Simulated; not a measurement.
# C5H12O2: results and run times by method

C5H12O2 (SMILES COCOC(C)C) has 19 atoms, and is taken here as neutral and with spin multiplicity 1. A run at the CCSD(T)/def2-SVP level (158 basis functions) finished in 74 s, on 2 threads of an Intel Xeon Platinum 8259CL (Cascade Lake).

Neighbour distances: C–O 1.39 to 1.43 Å, C–C 1.52 to 1.53 Å, C–H 1.10 to 1.11 Å. Single points, run with an electronic-structure code. Hardware for each run: 2 threads of an Intel Xeon Platinum 8259CL (Cascade Lake).

| Method | Basis | Energy (hartree) | Correlation energy (hartree) | Wall time | Notes |
| --- | --- | --- | --- | --- | --- |
| MP2 | def2-TZVPP (385 functions) | −347.52051 | −1.34947 | 23 s | 7 frozen orbitals |
| CCSD(T) | def2-SVP (158 functions) | −346.97047 | −1.19500 | 74 s | 7 frozen orbitals |

No cost ratio is given, since the runs differ in settings.

Another geometry was used too. Neighbour distances: C–O 1.39 to 1.43 Å, C–C 1.52 to 1.53 Å, C–H 1.09 to 1.10 Å. Single point, computed with an electronic-structure code. Settings: def2-SVP (158 functions); no search from other starts. r²SCAN-D4 took 3.6 s on 2 threads of an Intel Xeon Platinum 8259CL (Cascade Lake). Result: energy −347.72509 hartree, HOMO–LUMO gap 7.95 eV.

The CCSD(T)/def2-SVP run was launched with `dft run input.yaml --threads 2 --pin off --max-ram 5220MiB --events-out events.jsonl --progress --plain --runs-dir runs`.

Times are wall-clock times, each measured once on a shared host, where other jobs can slow it. The program was a development build of December 2026, and later builds may differ in speed. Unless noted, its times include a search for a lower state from other starts. Results belong to these settings; their convergence is not shown here.
